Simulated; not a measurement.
# Ti2B2 at 9 levels of theory: results, times and hardware

Ti2B2 has 4 atoms, and is taken here as neutral and with spin multiplicity 5, which need not be its ground state. A run at the RPA@PBE/def2-TZVP level (152 basis functions) needed 9.1 s, on 4 threads of an Arm Neoverse V1, building on an earlier run.

Neighbour distances: Ti–Ti 2.42 Å, Ti–B 2.09 to 2.13 Å, B–B 1.59 Å. Single points, computed with an electronic-structure code. Settings: unrestricted; no search from other starts. Each run used 4 threads of an Arm Neoverse V1.

| Method | Basis | Energy (hartree) | Correlation energy (hartree) | Wall time | Notes |
| --- | --- | --- | --- | --- | --- |
| LDA | def2-TZVP (152 functions) | −1743.83527 | – | 3.0 s | started from an earlier run |
| PBE-D4 | def2-TZVP (152 functions) | −1747.93158 | – | 4.1 s | started from an earlier run |
| r²SCAN-D4 | def2-TZVP (152 functions) | −1748.33346 | – | 26 s | started from an earlier run |
| HF | 6-31G (72 functions) | −1745.78893 | – | 6.0 s |  |
| CAM-B3LYP-D4 | def2-TZVP (152 functions) | −1748.38761 | – | 29 s | started from an earlier run |
| LC-ωPBE | def2-TZVP (152 functions) | −1747.93859 | – | 25 s | started from an earlier run |
| PBE0-D4 | def2-TZVP (152 functions) | −1747.93188 | – | 16 s | started from an earlier run |
| PBE-QIDH | def2-TZVP (152 functions) | −1747.61862 | – | 29 s | 12 frozen orbitals; started from an earlier run |
| RPA@PBE | def2-TZVP (152 functions) | −1747.25526 | −1.51526 | 9.1 s | 12 frozen orbitals; started from an earlier run |

No ratio to PBE-D4/def2-TZVP is drawn for the higher levels, because of a start from an earlier run. ⟨S²⟩ of the unrestricted determinant reaches 7.21, against 6.00 for a pure spin state.

The RPA@PBE/def2-TZVP run was launched with `dft run in.yaml --threads 4 --pin off --events-out ev --progress --plain --max-ram 3916MiB`.

Each time is the wall time of a single run on a host shared with other jobs, which makes it rough. The times of the program are those of a development build of December 2026. Results belong to these settings; their convergence is not shown here.
